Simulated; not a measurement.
# The cost of calculations on NaN

NaN has 2 atoms, and is taken here with a charge of +1 and with spin multiplicity 6, which need not be its ground state. A run at the CCSD(T)/def2-QZVPP level (115 basis functions) took 1.8 s, on 4 threads of an Arm Neoverse V2. Every run below took under ten seconds.

Neighbour distances: Na–N 2.68 Å. Single points, run with an electronic-structure code. Settings: def2-QZVPP (115 functions); unrestricted.

| Method | Energy (hartree) | Correlation energy (hartree) | Wall time | Hardware | Notes |
| --- | --- | --- | --- | --- | --- |
| BLYP | −216.08638 | – | 1.8 s | 1 thread, Arm Neoverse V2 |  |
| PBE | −215.93765 | – | 1.8 s | 1 thread, Arm Neoverse V2 |  |
| B97M-V | −216.07478 | – | 7.0 s | 1 thread, Arm Neoverse V2 |  |
| r²SCAN | −216.09057 | – | 3.7 s | 1 thread, Arm Neoverse V2 |  |
| HF | −215.58600 | – | 0.64 s | 1 thread, Arm Neoverse V2 |  |
| B3LYP | −216.11520 | – | 2.2 s | 1 thread, Arm Neoverse V2 |  |
| PBE0 | −215.96825 | – | 2.1 s | 1 thread, Arm Neoverse V2 |  |
| ωB97M-V | −216.08467 | – | 8.5 s | 1 thread, Arm Neoverse V2 |  |
| B2PLYP | −215.95859 | – | 3.1 s | 1 thread, Arm Neoverse V2 | 6 frozen orbitals |
| CCSD(T) | −215.62444 | −0.03843 | 1.8 s | 4 threads, Arm Neoverse V2 | 6 frozen orbitals |

No ratio to PBE is drawn for the higher levels, because of different hardware or searches for a lower state.

The CCSD(T) run was launched with `dft run in.yaml --threads 4 --pin off --events-out ev --progress --plain --max-ram 9574MiB`.

Each time is the wall time of a single run on a shared host, where other jobs can slow it. The program was a development build of December 2026, and later builds may differ in speed. Unless noted, its times include a search for a lower state from other starts. The results hold for the settings shown, and need not be converged.
